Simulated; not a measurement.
# How long does PBE0 take for H11O5?

H11O5 (SMILES O.O.O.O.[OH3+]) has 16 atoms, and is taken here with a charge of +1 and with spin multiplicity 1. A geometry optimisation at the PBE0-D4/def2-TZVP level (221 basis functions) finished in 55 s, on 4 threads of an Arm Neoverse V2.

Neighbour distances at the start: O–H 0.98 to 1.05 Å. No bond of normal length joins its 5 pieces, which come within 1.49 Å. Geometry optimisations, run with an electronic-structure code. Each one ran with 4 threads of an Arm Neoverse V2.

| Method | Basis | Energy (hartree) | Wall time |
| --- | --- | --- | --- |
| PBE-D4 | def2-SVP (125 functions) | −381.84982 | 13 s |
| HF | 6-31G* (97 functions) | −380.48324 | 10 s |
| PBE0-D4 | def2-TZVP (221 functions) | −382.32693 | 55 s |

No ratio to PBE-D4/def2-SVP is drawn for PBE0-D4/def2-TZVP, since the runs differ in settings.

The PBE0-D4/def2-TZVP run was launched with `dft run input.yaml --threads 4 --pin off --max-ram 10240MiB --backend cpu --events-out ev --progress --plain --runs-dir out`.

Times are wall-clock times, each measured once on a shared host, where other jobs can slow it. The program was a development build of December 2026, and later builds may differ in speed. Unless noted, its times include a search for a lower state from other starts. The results hold for the settings shown, and need not be converged.
